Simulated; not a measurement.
# How long does CCSD(T) take for C3H6GeN2?

C3H6GeN2 (SMILES [GeH3][c]1ccn[nH]1) has 12 atoms, and is taken here as neutral and with spin multiplicity 1. A run at the CCSD(T)/def2-SVP level (132 basis functions) needed 12 s, on 2 threads of an Intel Xeon 6975P-C (Granite Rapids). Every run below took under a minute.

Neighbour distances include: Ge–C 1.93 Å, N–N 1.32 Å, C–N 1.33 to 1.36 Å, C–C 1.39 to 1.41 Å. Single points, computed with an electronic-structure code. Hardware for each run: 2 threads of an Intel Xeon 6975P-C (Granite Rapids).

| Method | Basis | Energy (hartree) | Correlation energy (hartree) | Wall time | Notes |
| --- | --- | --- | --- | --- | --- |
| MP2 | def2-TZVPP (287 functions) | −2302.55244 | −1.14672 | 7.2 s | 14 frozen orbitals |
| CCSD(T) | def2-SVP (132 functions) | −2301.91294 | −1.02515 | 12 s | 14 frozen orbitals |

No ratio is drawn from the two times, since the runs differ in settings.

Another geometry was used too. Neighbour distances include: Ge–C 1.93 Å, N–N 1.32 Å, C–N 1.32 to 1.36 Å, C–C 1.38 to 1.40 Å. Single point, run with an electronic-structure code. Settings: def2-SVP (132 functions); no search from other starts. r²SCAN-D4 took 1.5 s on 2 threads of an Intel Xeon 6975P-C (Granite Rapids). Result: energy −2303.84225 hartree, HOMO–LUMO gap 5.66 eV.

The CCSD(T)/def2-SVP run was launched with `dft run input.yaml --threads 2 --pin off --max-ram 5220MiB --events-out events.jsonl --progress --plain --runs-dir runs`.

Times are wall-clock times, each measured once on a shared host, where other jobs can slow it. The times of the program are those of a development build of December 2026. Unless noted, its times include a search for a lower state from other starts. The results hold for the settings shown, and need not be converged.
